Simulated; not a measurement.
The cost of calculations on Sn3Se3

Sn3Se3 has 6 atoms, and is taken here with a charge of +1 and with spin multiplicity 2. A run at the PBE0-D4/def2-SVP level (174 basis functions) finished in 21 s, on 4 threads of an Arm Neoverse V1. Every run below took under a minute.

Neighbour distances: Sn–Se 2.54 to 2.86 Å. Single points, run with an electronic-structure code. Settings: def2-SVP (174 functions); unrestricted; no search from other starts; core potential. Each one ran with 4 threads of an Arm Neoverse V1.

Method   Energy (hartree)  Wall time  Notes
PBE-D4   −7845.62555       9.0 s      started from an earlier run
HF       −7838.67557       15 s       started from an earlier run
PBE0-D4  −7845.85405       21 s

No ratio to PBE-D4 is drawn for PBE0-D4, since the runs differ in settings.

The PBE0-D4 run was launched with:
    dft run in.yaml --threads 4 --pin off --events-out ev --progress --plain --max-ram 4787MiB

Times are wall-clock times, each measured once on a shared host, where other jobs can slow it. The times of the program are those of a development build of December 2026. The results hold for the settings shown, and need not be converged.
